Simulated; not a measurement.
# What PBEsol and HSE06 cost for Ga63CAs64

The system is a supercell of composition Ga63CAs64 with a charge of +1 per cell. A run at the HSE06 level (128 atoms, 1×1×1 shifted k mesh) took 5.9 min, on one NVIDIA GB300 GPU and 8 threads of an Arm Neoverse V2.

Cell: 128 atoms, edges of 16.009 Å, angles of 60°, 22.67 Å³ per atom. Single point with forces, populations and analysis of states, computed with an electronic-structure code. Settings: plane waves to 420 eV with PAW; a 1×1×1 shifted k mesh; no spin polarisation; symmetry off. HSE06 took 5.9 min on one NVIDIA GB300 GPU and 8 threads of an Arm Neoverse V2. Result: largest force 0.082 eV/Å.

At one k point in this cell, the results of HSE06 may be off.

Starting cell: 128 atoms, edges of 16.009 Å, angles of 60°, 22.67 Å³ per atom. Its atoms' positions may differ from those above. Relaxation of the atoms, computed with an electronic-structure code. Further output: populations. Settings: plane waves to 420 eV with PAW; a 1×1×1 shifted k mesh; no spin polarisation; symmetry off. PBEsol took 29 s on one NVIDIA GB300 GPU and 8 threads of an Arm Neoverse V2. Result: gap 0.48 eV.

The HSE06 run was launched with `dft run in.yaml --threads 8 --pin off --max-ram 118750MiB --runs-dir r --events-out ev --progress --plain --backend cuda --devices 0,`.

Times are wall-clock times, each measured once on a shared host, where other jobs can slow it. Other jobs may have used the GPU too. The program was a development build of December 2026, and later builds may differ in speed. Gaps lie between the cell's highest filled and lowest empty level on the k mesh. Results belong to these settings; their convergence is not shown here.
